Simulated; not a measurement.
# Timings for C2H3FSi2: HF and r²SCAN

C2H3FSi2 (SMILES C=C=[Si]=[SiH]F) has 8 atoms, and is taken here as neutral and with spin multiplicity 1. A run at the r²SCAN-D4/def2-SVP level (93 basis functions) finished in 2.9 s, on 1 thread of an Arm Neoverse V2. Every run below took under ten seconds.

Neighbour distances include: Si–Si 2.23 Å, Si–F 1.63 Å, Si–C 1.77 Å, C–C 1.30 Å. Single points, run with an electronic-structure code. Hardware for each run: 1 thread of an Arm Neoverse V2.

| Method | Basis | Energy (hartree) | Wall time | Notes |
| --- | --- | --- | --- | --- |
| r²SCAN-D4 | def2-SVP (93 functions) | −756.28944 | 2.9 s | no search from other starts |
| HF | STO-3G (36 functions) | −745.57407 | 0.22 s |  |

No ratio is drawn from the two times, since the runs differ in settings.

The r²SCAN-D4/def2-SVP run was launched with `dft run input.yaml --threads 1 --pin off --max-ram 2610MiB --events-out events.jsonl --progress --plain --runs-dir runs`.

Times are wall-clock times, each measured once on a shared host, where other jobs can slow it. The program was a development build of December 2026, and later builds may differ in speed. Unless noted, its times include a search for a lower state from other starts. Results belong to these settings; their convergence is not shown here.
